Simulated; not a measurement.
# Cu3O4 at 2 levels of theory: results, times and hardware

The system is a crystal of composition Cu3O4. A relaxation of cell and atoms at the r²SCAN level (14 atoms, 8×8×8 k mesh) needed 81 min, on 1 thread of an Arm Neoverse V2.

Starting cell: 14 atoms, space group Ibam, edges of 5.829 Å, angles of 110°, 100.4° and 118.5°, 10.62 Å³ per atom. Relaxations of cell and atoms, computed with an electronic-structure code. Further output: populations. Settings: spin-polarised.
- PBE (plane waves to 420 eV with PAW; 4×4×4 mesh): 3.1 min on 4 threads of an Arm Neoverse V1; relaxed volume 11.86 Å³/atom, no gap, net moment 2.39 μB
- r²SCAN (plane waves to 500 eV with PAW; 8×8×8 mesh): 81 min on 1 thread of an Arm Neoverse V2; relaxed volume 10.70 Å³/atom, no gap, net moment 3.57 μB

No cost ratio is given, since the runs differ in hardware and settings.

The r²SCAN run was launched with `dft run input.yaml --threads 1 --pin off --max-ram 3072MiB --backend cpu --events-out ev --progress --plain --runs-dir out`.

Times are wall-clock times, each measured once on a shared host, where other jobs can slow it. The times of the program are those of a development build of December 2026. With spin, its times can include a search for a lower state. Some runs may not have reached the lowest state. The results hold for the settings shown, and need not be converged.
